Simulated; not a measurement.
# C3H4N at 6 levels of theory: results, times and hardware

C3H4N has 8 atoms, and is taken here with a charge of −1 and with spin multiplicity 1. A run at the CCSD(T)/def2-TZVPPD level (216 basis functions) needed 95 s, on 2 threads of an Arm Neoverse V1.

Neighbour distances: C–N 1.30 to 1.43 Å, C–C 1.34 Å, N–H 1.02 Å, C–H 1.10 to 1.11 Å. Single points, computed with an electronic-structure code. Settings: def2-TZVPPD (216 functions). Each one ran with 2 threads of an Arm Neoverse V1.

| Method | Energy (hartree) | Correlation energy (hartree) | HOMO–LUMO gap (eV) | Wall time | Notes |
| --- | --- | --- | --- | --- | --- |
| PBE-D4 | −171.19530 | – | – | 2.4 s |  |
| r²SCAN-D4 | −171.30260 | – | – | 4.8 s |  |
| B3LYP-D4 | −171.42490 | – | – | 3.4 s |  |
| PBE0-D4 | −171.19895 | – | 4.38 | 3.0 s |  |
| ωB97M-V | −171.33596 | – | – | 11 s |  |
| CCSD(T) | −171.04221 | −0.75767 | – | 95 s | 4 frozen orbitals |

At the same numerical settings on the same kind of machine, r²SCAN-D4 took about 2.0 times as long as PBE-D4, ωB97M-V about 4.4 times and CCSD(T) about 39 times.

The CCSD(T) run was launched with `dft run in.yaml --threads 2 --pin off --events-out ev --progress --plain --max-ram 4352MiB`.

Times are wall-clock times, each measured once on a host shared with other jobs, which makes it rough. The times of the program are those of a development build of December 2026. Unless noted, its times include a search for a lower state from other starts. The results hold for the settings shown, and need not be converged.
